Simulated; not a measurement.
# What r²SCAN and CCSD(T) cost for C4H7FNS

C4H7FNS (SMILES C[N+]#CC(F)SC) has 14 atoms, and is taken here with a charge of +1 and with spin multiplicity 1. A run at the CCSD(T)/def2-SVP level (137 basis functions) took 25 s, on 4 threads of an Arm Neoverse V1. Every run below took under a minute.

Neighbour distances include: C–S 1.81 to 1.83 Å, C–F 1.36 Å, C–N 1.15 to 1.43 Å, C–C 1.48 Å. Single points, computed with an electronic-structure code. Each run used 4 threads of an Arm Neoverse V1.
- MP2 (def2-TZVPP, 326 functions; 11 frozen orbitals): 7.8 s; energy −708.07335 hartree, correlation energy −1.26285 hartree
- CCSD(T) (def2-SVP, 137 functions; 11 frozen orbitals): 25 s; energy −707.40912 hartree, correlation energy −1.10273 hartree

No ratio is drawn from the two times, since the runs differ in settings.

Another geometry was used too. Neighbour distances include: C–S 1.81 to 1.86 Å, C–F 1.35 Å, C–N 1.16 to 1.37 Å, C–C 1.43 Å. Single point, computed with an electronic-structure code. Settings: def2-SVP (137 functions); no search from other starts. r²SCAN-D4 took 1.7 s on 4 threads of an Arm Neoverse V1. Result: energy −708.54972 hartree.

The CCSD(T)/def2-SVP run was launched with `dft run input.yaml --threads 4 --pin off --max-ram 7830MiB --events-out events.jsonl --progress --plain --runs-dir runs`.

Times are wall-clock times, each measured once on a host shared with other jobs, which makes it rough. The times of the program are those of a development build of December 2026. Unless noted, its times include a search for a lower state from other starts. The results hold for the settings shown, and need not be converged.
